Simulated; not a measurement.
# The cost of calculations on Cd4S4

Cd4S4 has 8 atoms, and is taken here with a charge of −1 and with spin multiplicity 2. A run at the PBE0-D4/def2-TZVPD level (344 basis functions) took 53 s, on 4 threads of an Arm Neoverse V1, building on an earlier run. Every run below took under a minute.

Neighbour distances: Cd–Cd 2.93 to 3.06 Å, Cd–S 2.75 to 2.96 Å, S–S 2.07 to 2.15 Å. Single points, computed with an electronic-structure code. Settings: def2-TZVPD (344 functions); unrestricted; no search from other starts; core potential; started from an earlier run. Each run used 4 threads of an Arm Neoverse V1.

| Method | Energy (hartree) | Wall time | Notes |
| --- | --- | --- | --- |
| PBE-D4 | −2263.48087 | 24 s | also forces |
| r²SCAN-D4 | −2264.22754 | 55 s |  |
| PBE0-D4 | −2263.52834 | 53 s |  |

No ratio to PBE-D4 is drawn for r²SCAN-D4 or PBE0-D4, since the runs differ in settings.

The PBE0-D4 run was launched with `dft run in.yaml --threads 4 --pin off --events-out ev --progress --plain --max-ram 6963MiB`.

Times are wall-clock times, each measured once on a host shared with other jobs, which makes it rough. The times of the program are those of a development build of December 2026. The results hold for the settings shown, and need not be converged.
